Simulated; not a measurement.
# Al2H3OCl at 6 levels of theory: results, times and hardware

Al2H3OCl has 7 atoms, and is taken here as neutral and with spin multiplicity 1. A run at the CCSD(T)/def2-TZVPP level (199 basis functions) finished in 43 s, on 2 threads of an Arm Neoverse V2. Every run below took under a minute.

Neighbour distances include: Al–Cl 2.23 Å, Al–Al 2.84 Å, Al–O 2.04 Å, Al–H 1.61 Å. Single points, run with an electronic-structure code. Settings: def2-TZVPP (199 functions). Each run used 2 threads of an Arm Neoverse V2.
- PBE-D4: 2.2 s; energy −1021.65991 hartree
- r²SCAN-D4: 4.1 s; energy −1022.06732 hartree
- B3LYP-D4: 2.7 s; energy −1022.26852 hartree
- PBE0-D4: 2.9 s; energy −1021.73887 hartree, HOMO–LUMO gap 2.81 eV
- ωB97M-V: 9.0 s; energy −1022.11405 hartree
- CCSD(T) (16 frozen orbitals): 43 s; energy −1020.70390 hartree, correlation energy −0.65425 hartree

At the same numerical settings on the same kind of machine, r²SCAN-D4 took about 1.8 times as long as PBE-D4, ωB97M-V about 4.0 times and CCSD(T) about 19 times.

The CCSD(T) run was launched with `dft run in.yaml --threads 2 --pin off --events-out ev --progress --plain --max-ram 4352MiB`.

Each time is the wall time of a single run on a shared host, where other jobs can slow it. The program was a development build of December 2026, and later builds may differ in speed. Unless noted, its times include a search for a lower state from other starts. The results hold for the settings shown, and need not be converged.
